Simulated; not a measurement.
# The cost of calculations on CHBrFSi

CHBrFSi has 5 atoms, and is taken here with a charge of +1 and with spin multiplicity 1. A run at the CCSD(T)/def2-TZVPP level (166 basis functions) took 49 s, on 2 threads of an Intel Xeon Platinum 8259CL (Cascade Lake). Every run below took under a minute.

Neighbour distances: C–Br 1.78 Å, Si–F 1.57 Å, Si–C 1.97 Å, C–H 1.10 Å. Single points, run with an electronic-structure code. Settings: def2-TZVPP (166 functions). Each run used 2 threads of an Intel Xeon Platinum 8259CL (Cascade Lake).

| Method | Energy (hartree) | Correlation energy (hartree) | HOMO–LUMO gap (eV) | Wall time | Notes |
| --- | --- | --- | --- | --- | --- |
| PBE-D4 | −3001.25464 | – | – | 2.4 s |  |
| r²SCAN-D4 | −3001.81361 | – | – | 4.3 s |  |
| B3LYP-D4 | −3001.97725 | – | – | 3.2 s |  |
| PBE0-D4 | −3001.35890 | – | 2.96 | 3.2 s |  |
| ωB97M-V | −3001.72443 | – | – | 8.5 s |  |
| CCSD(T) | −2999.79178 | −0.81021 | – | 49 s | 16 frozen orbitals |

At the same numerical settings on the same kind of machine, r²SCAN-D4 took about 1.8 times as long as PBE-D4, ωB97M-V about 3.6 times and CCSD(T) about 21 times.

The CCSD(T) run was launched with `dft run in.yaml --threads 2 --pin off --events-out ev --progress --plain --max-ram 4352MiB`.

Each time is the wall time of a single run on a host shared with other jobs, which makes it rough. The times of the program are those of a development build of December 2026. Unless noted, its times include a search for a lower state from other starts. Results belong to these settings; their convergence is not shown here.
